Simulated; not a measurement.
# What PBE and HSE06 cost for Si8NO16

The system is a supercell of composition Si8NO16 with a charge of −1 per cell. A run at the HSE06 level (25 atoms, 1×1×1 shifted k mesh) finished in 8.5 s, on 8 threads of an Arm Neoverse V2, building on an earlier run. Every run below took under ten seconds.

Cell: 25 atoms, edges of 8.726, 8.726 and 7.186 Å, angles of 65.7°, 65.7° and 48.6°, 14.65 Å³ per atom. Single points with forces, run with an electronic-structure code. Settings: a 1×1×1 shifted k mesh; no spin polarisation. Each one ran with 8 threads of an Arm Neoverse V2.

| Method | Basis | Gap (eV) | Largest force (eV/Å) | Wall time | Notes |
| --- | --- | --- | --- | --- | --- |
| PBE | PAW (an earlier set), 550 eV | 3.51 | 0.023 | 1.8 s |  |
| r²SCAN | PAW (an earlier set), 500 eV | 4.02 | 0.384 | 2.5 s |  |
| HSE06 | PAW (an earlier set), 420 eV | 5.18 | 0.951 | 8.5 s | started from an earlier run; also populations and analysis of states |

No ratio to PBE is drawn for r²SCAN or HSE06, since the runs differ in settings.

The HSE06 run was launched with `dft run input.yaml --threads 8 --pin off --max-ram 19783MiB --backend cpu --events-out ev --progress --plain --runs-dir out`.

Each time is the wall time of a single run on a shared host, where other jobs can slow it. The times of the program are those of a development build of December 2026. Gaps lie between the cell's highest filled and lowest empty level on the k mesh. The 1×1×1 mesh is coarse, and a denser one would cost more. The results hold for the settings shown, and need not be converged.
